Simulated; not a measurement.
# What PBE and r²SCAN cost for Ba2YRuO6

The system is a crystal of composition Ba2YRuO6. A relaxation of cell and atoms at the r²SCAN level (10 atoms, 7×7×7 k mesh) needed 11 s, on 4 threads of an Intel Xeon 6975P-C (Granite Rapids).

Starting cell: 10 atoms, space group Fm-3m, edges of 5.897 Å, angles of 60°, 14.50 Å³ per atom. Relaxations of cell and atoms, run with an electronic-structure code. Settings: a 7×7×7 k mesh; no spin polarisation. Hardware for each run: 4 threads of an Intel Xeon 6975P-C (Granite Rapids).
- LDA (plane waves to 420 eV with PAW (an earlier set)): 14 s; relaxed volume 13.80 Å³/atom, no gap
- PBE (plane waves to 420 eV with PAW (an earlier set)): 14 s; relaxed volume 14.76 Å³/atom, no gap
- r²SCAN (plane waves to 500 eV with PAW (an earlier set)): 11 s; relaxed volume 14.49 Å³/atom, no gap

No ratio to PBE is drawn for r²SCAN, since the runs differ in settings.

The r²SCAN run was launched with `dft run input.yaml --threads 4 --pin off --max-ram 10240MiB --backend cpu --events-out ev --progress --plain --runs-dir out`.

Times are wall-clock times, each measured once on a shared host, where other jobs can slow it. The times of the program are those of a development build of December 2026. Results belong to these settings; their convergence is not shown here.
